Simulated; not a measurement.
How long does CCSD(T) take for C2H3S2?

C2H3S2 has 7 atoms, and is taken here with a charge of +1 and with spin multiplicity 1. A run at the CCSD(T)/def2-TZVPP level (188 basis functions) finished in 45 s, on 2 threads of an Arm Neoverse V2. Every run below took under a minute.

Neighbour distances: C–S 1.65 Å, C–C 1.22 Å, S–H 1.35 to 1.36 Å. Single points, computed with an electronic-structure code. Settings: def2-TZVPP (188 functions). Each run used 2 threads of an Arm Neoverse V2.

Method     Energy (hartree)  Correlation energy (hartree)  HOMO–LUMO gap (eV)  Wall time  Notes
PBE-D4     −873.63860        –                             –                   1.9 s
r²SCAN-D4  −873.97005        –                             –                   4.4 s
B3LYP-D4   −874.11405        –                             –                   2.5 s
PBE0-D4    −873.69951        –                             5.63                3.0 s
ωB97M-V    −873.98871        –                             –                   8.5 s
CCSD(T)    −872.94723        −0.72013                      –                   45 s       12 frozen orbitals

With matching settings and hardware, r²SCAN-D4 took about 2.2 times as long as PBE-D4, ωB97M-V about 4.4 times and CCSD(T) about 23 times.

The CCSD(T) run was launched with:
    dft run in.yaml --threads 2 --pin off --events-out ev --progress --plain --max-ram 4352MiB

Each time is the wall time of a single run on a host shared with other jobs, which makes it rough. The program was a development build of December 2026, and later builds may differ in speed. Unless noted, its times include a search for a lower state from other starts. Results belong to these settings; their convergence is not shown here.
